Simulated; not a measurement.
# C2H3FMg: results and run times by method

C2H3FMg has 7 atoms, and is taken here as neutral and with spin multiplicity 1. A run at the r²SCAN-D4/def2-SVP level (75 basis functions) took 4.5 s, on 1 thread of an AMD EPYC (Zen 3). Every run below took under ten seconds.

Neighbour distances include: Mg–F 1.98 Å, Mg–C 2.11 to 2.43 Å, C–F 1.47 Å, C–C 1.30 Å. Single points, run with an electronic-structure code. Each run used 1 thread of an AMD EPYC (Zen 3).

| Method | Basis | Energy (hartree) | Wall time | Notes |
| --- | --- | --- | --- | --- |
| r²SCAN-D4 | def2-SVP (75 functions) | −377.56018 | 4.5 s | no search from other starts |
| HF | STO-3G (27 functions) | −371.66436 | 0.81 s |  |

No ratio is drawn from the two times, since the runs differ in settings.

The r²SCAN-D4/def2-SVP run was launched with `dft run input.yaml --threads 1 --pin off --max-ram 2610MiB --events-out events.jsonl --progress --plain --runs-dir runs`.

Times are wall-clock times, each measured once on a host shared with other jobs, which makes it rough. The times of the program are those of a development build of December 2026. Unless noted, its times include a search for a lower state from other starts. The results hold for the settings shown, and need not be converged.
